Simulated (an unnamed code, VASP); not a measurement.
# What PBE and HSE06 cost for GaBAs2

The system is a crystal of composition GaBAs2. A run at the HSE06 level (8 atoms, 4×2×4 k mesh) finished in 2.1 min in the unnamed code, on 4 threads of an Arm Neoverse V2.

Cell: 8 atoms, space group Pmn2_1, edges of 3.668, 7.447 and 5.218 Å, angles of 90°, 17.82 Å³ per atom. Single points with forces, stress and bands on a path, run with the unnamed code. Settings: no spin polarisation. Each run used 4 threads of an Arm Neoverse V2.
- PBE (plane waves to 420 eV with PAW; 8×4×6 mesh; also fields on a grid): 25 s; gap 0.45 eV, pressure 2.5 GPa, largest force 0.204 eV/Å
- r²SCAN (plane waves to 500 eV with PAW; 8×4×6 mesh): 32 s; gap 0.69 eV, pressure 0.0 GPa, largest force 0.007 eV/Å
- HSE06 (plane waves to 420 eV with PAW; 4×2×4 mesh): 2.1 min; gap 1.12 eV, pressure 0.0 GPa, largest force 0.147 eV/Å
- PBE0 (plane waves to 420 eV with PAW; 4×2×4 mesh): 2.0 min; gap 1.79 eV, pressure −0.1 GPa, largest force 0.130 eV/Å

No ratio to PBE is drawn for r²SCAN, HSE06 or PBE0, since the runs differ in settings.

Starting cell: 8 atoms, space group Pmn2_1, edges of 3.696, 7.518 and 5.264 Å, angles of 90°, 18.28 Å³ per atom. Relaxation of cell and atoms, run with VASP 6.6.1. Settings: plane waves to 550 eV with PAW (As, B, Ga_d); a 6×4×4 k mesh; no spin polarisation. r²SCAN result: relaxed volume 17.84 Å³/atom, gap 0.73 eV.

r²SCAN includes a first relaxation with PBE.

The HSE06 run was launched with `dft run input.yaml --threads 4 --pin off --max-ram 6451MiB --backend cpu --events-out ev --progress --plain --runs-dir out`.

Times are wall-clock times, each measured once on a host shared with other jobs, which makes it rough. The unnamed code was a development build of December 2026, and later builds may differ in speed. Gaps are read on the k mesh, which can miss the band edges. The results hold for the settings shown, and need not be converged.
